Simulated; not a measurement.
# What PBE and HSE06 cost for BaTlCl3

The system is a crystal of composition BaTlCl3. A run at the HSE06 level (5 atoms, 4×4×4 k mesh) took 3.1 min, on 4 threads of an AMD EPYC (Zen 3). Every run below took under five minutes.

Cell: 5 atoms, space group Pm-3m, edges of 5.942 Å, angles of 90°, 41.96 Å³ per atom. Single points with forces, stress and bands on a path, run with an electronic-structure code. Settings: a 4×4×4 k mesh; no spin polarisation.
- PBE (plane waves to 420 eV with PAW): 2.9 s on 2 threads of an Arm Neoverse V1; gap 3.51 eV, pressure 0.4 GPa
- r²SCAN (plane waves to 500 eV with PAW): 6.5 s on 4 threads of an AMD EPYC (Zen 3); gap 3.97 eV, pressure 0.0 GPa
- HSE06 (plane waves to 420 eV with PAW): 3.1 min on 4 threads of an AMD EPYC (Zen 3); gap 4.71 eV, pressure 0.2 GPa

No ratio to PBE is drawn for r²SCAN or HSE06, since the runs differ in hardware or settings. From PBE to HSE06 the gap goes from 3.51 to 4.71 eV.

The HSE06 run was launched with `dft run input.yaml --threads 4 --pin off --max-ram 4608MiB --backend cpu --events-out ev --progress --plain --runs-dir out`.

Each time is the wall time of a single run on a host shared with other jobs, which makes it rough. The times of the program are those of a development build of December 2026. Gaps are read on the k mesh, which can miss the band edges. The results hold for the settings shown, and need not be converged.
